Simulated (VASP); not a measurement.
# Re5Os at 2 levels of theory: results, times and hardware

The system is a slab of composition Re5Os. A run at the r²SCAN level (6 atoms, 13×8×1 k mesh) needed 42 min in VASP, with 1 MPI rank on an AMD EPYC (Zen 5).

Cell: 6 atoms, edges of 2.776, 4.482 and 21.609 Å, angles of 90°. Single point with forces, stress and fields on a grid, computed with VASP 6.6.1. Settings: plane waves to 520 eV with PAW (Os, Re); a 15×9×1 k mesh; no spin polarisation. PBE took 14 min with 1 MPI rank on an Intel Xeon. Result: no gap, largest force 0.326 eV/Å.

Another structure of this composition: 6 atoms, edges of 2.758, 4.462 and 21.573 Å, angles of 90°. Single point with forces, stress and fields on a grid, run with VASP 6.6.1. Settings: plane waves to 580 eV with PAW (Os, Re); a 13×8×1 k mesh; no spin polarisation. r²SCAN took 42 min with 1 MPI rank on an AMD EPYC (Zen 5). Result: no gap, largest force 0.452 eV/Å.

The time of r²SCAN includes a first step with PBE, which took 12 min.

Each step of the r²SCAN run was launched with `mpirun -np 1 vasp_std > vasp.out`.

Each time is the wall time of a single run on a shared host, where other jobs can slow it. Results belong to these settings; their convergence is not shown here.
